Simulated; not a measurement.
Timings for CLiOSi: HF and r²SCAN

CLiOSi has 4 atoms, and is taken here with a charge of −1 and with spin multiplicity 1. A run at the r²SCAN-D4/def2-SVPD level (79 basis functions) finished in 0.99 s, on 2 threads of an Arm Neoverse V2.

Neighbour distances: Si–C 1.85 Å, Li–Si 2.34 Å, C–O 1.32 Å, Li–O 1.93 Å. Single points, computed with an electronic-structure code. Hardware for each run: 2 threads of an Arm Neoverse V2.

Method     Basis                     Energy (hartree)  Wall time  Notes
r²SCAN-D4  def2-SVPD (79 functions)  −409.98232        0.99 s     no search from other starts
HF         STO-3G (24 functions)     −403.92432        0.12 s

No cost ratio is given, since the runs differ in settings.

The r²SCAN-D4/def2-SVPD run was launched with:
    dft run input.yaml --threads 2 --pin off --max-ram 4350MiB --events-out events.jsonl --progress --plain --runs-dir runs

Each time is the wall time of a single run on a host shared with other jobs, which makes it rough. The times of the program are those of a development build of December 2026. Unless noted, its times include a search for a lower state from other starts. The results hold for the settings shown, and need not be converged.
